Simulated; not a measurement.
# What HF and r²SCAN cost for C2HGeSi

C2HGeSi (SMILES [C]1[C]2[GeH][Si]12) has 5 atoms, and is taken here as neutral and with spin multiplicity 2. A run at the r²SCAN-D4/def2-SVP level (83 basis functions) needed 2.7 s, on 1 thread of an Intel Xeon 6975P-C (Granite Rapids).

Neighbour distances include: Ge–Si 2.66 Å, Ge–C 1.98 Å, Si–C 1.86 to 2.15 Å, C–C 1.28 Å. Single points, run with an electronic-structure code. Settings: unrestricted. Hardware for each run: 1 thread of an Intel Xeon 6975P-C (Granite Rapids).

| Method | Basis | Energy (hartree) | Wall time | Notes |
| --- | --- | --- | --- | --- |
| r²SCAN-D4 | def2-SVP (83 functions) | −2442.65041 | 2.7 s | no search from other starts |
| HF | STO-3G (38 functions) | −2412.52107 | 1.1 s |  |

No cost ratio is given, since the runs differ in settings. ⟨S²⟩ of the unrestricted determinant reaches 1.11, against 0.75 for a pure spin state.

The r²SCAN-D4/def2-SVP run was launched with `dft run input.yaml --threads 1 --pin off --max-ram 2610MiB --events-out events.jsonl --progress --plain --runs-dir runs`.

Each time is the wall time of a single run on a host shared with other jobs, which makes it rough. The times of the program are those of a development build of December 2026. Unless noted, its times include a search for a lower state from other starts. Results belong to these settings; their convergence is not shown here.
